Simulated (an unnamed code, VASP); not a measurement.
Ba4O4 at 2 levels of theory: results, times and hardware

The system is a slab of composition Ba4O4. A relaxation of the atoms at the r²SCAN level (8 atoms, 7×7×1 k mesh) needed 42 min in VASP, with 2 MPI ranks on an AMD EPYC 9R45 (Zen 5).

Starting cell: 8 atoms, edges of 3.947, 3.947 and 22.373 Å, angles of 90°. Relaxation of the atoms, run with VASP 6.6.1. Settings: plane waves to 520 eV with PAW (Ba_sv, O); a 7×7×1 k mesh; no spin polarisation. r²SCAN took 42 min with 2 MPI ranks on an AMD EPYC 9R45 (Zen 5). Result: gap 2.47 eV.

Another structure of this composition, at the start: 8 atoms, edges of 3.941, 3.941 and 29.940 Å, angles of 90°. Relaxation of the atoms, run with the unnamed code. Further output: fields on a grid. Settings: plane waves to 420 eV with PAW (an earlier set); an 8×8×1 k mesh; no spin polarisation; PBE on 4 threads of an Arm Neoverse V1. Result: gap 2.12 eV.

The r²SCAN run was launched with:
    mpirun -np 2 vasp_std > vasp.out

Times are wall-clock times, each measured once on a host shared with other jobs, which makes it rough. Gaps lie between the cell's highest filled and lowest empty level on the k mesh. The results hold for the settings shown, and need not be converged.
